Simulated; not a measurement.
# The cost of calculations on C6H6FN

C6H6FN (SMILES Cc1cccnc1F) has 14 atoms, and is taken here as neutral and with spin multiplicity 1. A run at the CCSD(T)/def2-SVP level (142 basis functions) finished in 40 s, on 2 threads of an Intel Xeon at 2.7 GHz. Every run below took under a minute.

Neighbour distances: C–F 1.34 Å, C–N 1.31 to 1.34 Å, C–C 1.39 to 1.50 Å, C–H 1.09 to 1.10 Å. Single points, computed with an electronic-structure code. Each run used 2 threads of an Intel Xeon at 2.7 GHz.

| Method | Basis | Energy (hartree) | Correlation energy (hartree) | Wall time | Notes |
| --- | --- | --- | --- | --- | --- |
| MP2 | def2-TZVPP (332 functions) | −386.13546 | −1.39665 | 17 s | 8 frozen orbitals |
| CCSD(T) | def2-SVP (142 functions) | −385.51597 | −1.21603 | 40 s | 8 frozen orbitals |

No cost ratio is given, since the runs differ in settings.

Another geometry was used too. Neighbour distances: C–F 1.34 Å, C–N 1.31 to 1.32 Å, C–C 1.38 to 1.49 Å, C–H 1.08 to 1.09 Å. Single point, computed with an electronic-structure code. Settings: def2-SVP (142 functions); no search from other starts. r²SCAN-D4 took 2.2 s on 2 threads of an Intel Xeon at 2.7 GHz. Result: energy −386.35465 hartree, HOMO–LUMO gap 4.92 eV.

The CCSD(T)/def2-SVP run was launched with `dft run input.yaml --threads 2 --pin off --max-ram 5220MiB --events-out events.jsonl --progress --plain --runs-dir runs`.

Times are wall-clock times, each measured once on a shared host, where other jobs can slow it. The times of the program are those of a development build of December 2026. Unless noted, its times include a search for a lower state from other starts. Results belong to these settings; their convergence is not shown here.
